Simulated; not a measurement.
# The cost of calculations on GaSi4

GaSi4 has 5 atoms, and is taken here with a charge of +1 and with spin multiplicity 1. A run at the PBE0-D4/def2-TZVP level (196 basis functions) needed 3.9 s, on 4 threads of an Arm Neoverse V2. Every run below took under ten seconds.

Neighbour distances: Ga–Si 2.60 Å, Si–Si 2.30 to 2.41 Å. Single points, run with an electronic-structure code. Settings: def2-TZVP (196 functions); no search from other starts. Hardware for each run: 4 threads of an Arm Neoverse V2.

| Method | Energy (hartree) | HOMO–LUMO gap (eV) | Wall time | Notes |
| --- | --- | --- | --- | --- |
| PBE-D4 | −3081.70344 | 0.79 | 2.9 s | started from an earlier run |
| r²SCAN-D4 | −3082.42292 | 0.90 | 5.5 s | started from an earlier run |
| PBE0-D4 | −3081.81915 | 2.22 | 3.9 s |  |

No ratio to PBE-D4 is drawn for r²SCAN-D4 or PBE0-D4, because of different settings or a start from an earlier run.

The PBE0-D4 run was launched with `dft run in.yaml --threads 4 --pin off --events-out ev --progress --plain --max-ram 4787MiB`.

Each time is the wall time of a single run on a host shared with other jobs, which makes it rough. The program was a development build of December 2026, and later builds may differ in speed. Results belong to these settings; their convergence is not shown here.
